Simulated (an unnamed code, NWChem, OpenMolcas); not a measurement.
# How long does CCSD(T) take for C3H9In?

C3H9In has 13 atoms, and is taken here with a charge of +1 and with spin multiplicity 2. A run at the CCSD(T)/def2-SVP level (113 basis functions) took 9.0 min in the unnamed code, on 1 thread of an Arm Neoverse V1.

Neighbour distances: In–C 2.16 Å, C–H 1.09 Å. Single points, computed with the unnamed code. Settings: def2-SVP (113 functions); unrestricted; core potential. Hardware for each run: 1 thread of an Arm Neoverse V1.

| Method | Energy (hartree) | Correlation energy (hartree) | Wall time | Notes |
| --- | --- | --- | --- | --- |
| BLYP | −309.29935 | – | 54 s |  |
| PBE | −309.25026 | – | 57 s |  |
| r²SCAN | −309.41849 | – | 2.6 min |  |
| HF | −307.63184 | – | 26 s |  |
| B3LYP | −309.49899 | – | 1.7 min |  |
| CAM-B3LYP | −309.31647 | – | 1.8 min |  |
| PBE0 | −309.27402 | – | 1.9 min |  |
| B2PLYP | −308.99314 | – | 1.7 min | 7 frozen orbitals |
| MP2 | −308.13603 | −0.50419 | 28 s | 7 frozen orbitals |
| CCSD(T) | −308.21826 | −0.58642 | 9.0 min | 7 frozen orbitals |

No ratio to PBE is drawn for the higher levels, because of different settings or searches for a lower state. MP2 gives 86 % of the correlation energy of CCSD(T).

The geometry is the same as above. Single points, run with OpenMolcas 26.06. Settings: def2-SVP (113 functions); unrestricted; core potential. Each one ran with 1 thread of an Intel Xeon 6975P-C (Granite Rapids).

| Method | Energy (hartree) |
| --- | --- |
| PBE | −309.25019 |
| r²SCAN | −309.41751 |
| HF | −307.63083 |
| B3LYP | −309.49899 |

The geometry is the same as above. Single points, run with NWChem 7.3.0. Settings: def2-SVP (113 functions); unrestricted; core potential. Hardware for each run: 1 thread of an Intel Xeon 6975P-C (Granite Rapids).

| Method | Energy (hartree) | Correlation energy (hartree) | Notes |
| --- | --- | --- | --- |
| SVWN5 | −307.94672 | – |  |
| HF | −307.63184 | – |  |
| PBE0 | −309.27390 | – |  |
| MP2 | −308.13603 | −0.50419 | 7 frozen orbitals |

The CCSD(T) run was launched with `dft run run.yaml --threads 1 --pin off --max-ram 3480MiB --events-out events.jsonl --progress --plain --runs-dir runs`.

Times are wall-clock times, each measured once on a shared host, where other jobs can slow it. The unnamed code was a development build of December 2026, and later builds may differ in speed. Unless noted, its times include a search for a lower state from other starts. The results hold for the settings shown, and need not be converged.
